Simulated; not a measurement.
# The cost of calculations on C5H5O

C5H5O (SMILES [CH2]c1ccco1) has 11 atoms, and is taken here as neutral and with spin multiplicity 2. A run at the PBE0-D4/def2-SVP level (109 basis functions) took 3.9 s, on 4 threads of an Intel Xeon at 2.5 GHz (Skylake/Cascade Lake). Every run below took under a minute.

Neighbour distances: C–O 1.35 to 1.37 Å, C–C 1.37 to 1.40 Å, C–H 1.08 Å. Single points, computed with an electronic-structure code. Settings: unrestricted. Each one ran with 4 threads of an Intel Xeon at 2.5 GHz (Skylake/Cascade Lake).

| Method | Basis | Energy (hartree) | Wall time | Notes |
| --- | --- | --- | --- | --- |
| LDA | def2-TZVPP | −266.48424 | 4.0 s |  |
| PBE-D4 | def2-TZVPP | −268.48370 | 6.9 s |  |
| r²SCAN-D4 | def2-TZVPP | −268.65912 | 11 s |  |
| B3LYP-D4 | def2-TZVPP | −268.82280 | 12 s |  |
| PBE0-D4 | def2-SVP (109 functions) | −268.20256 | 3.9 s |  |
| ωB97M-V | def2-TZVPP | −268.69844 | 25 s |  |
| B2PLYP | def2-TZVPP | −268.57772 | 17 s | 6 frozen orbitals |

No ratio to PBE-D4/def2-TZVPP is drawn for the higher levels, because of different settings or searches for a lower state.

The PBE0-D4/def2-SVP run was launched with `dft run input.yaml --threads 4 --pin off --max-ram 10240MiB --backend cpu --events-out ev --progress --plain --runs-dir out`.

Times are wall-clock times, each measured once on a host shared with other jobs, which makes it rough. The program was a development build of December 2026, and later builds may differ in speed. Unless noted, its times include a search for a lower state from other starts. Results belong to these settings; their convergence is not shown here.
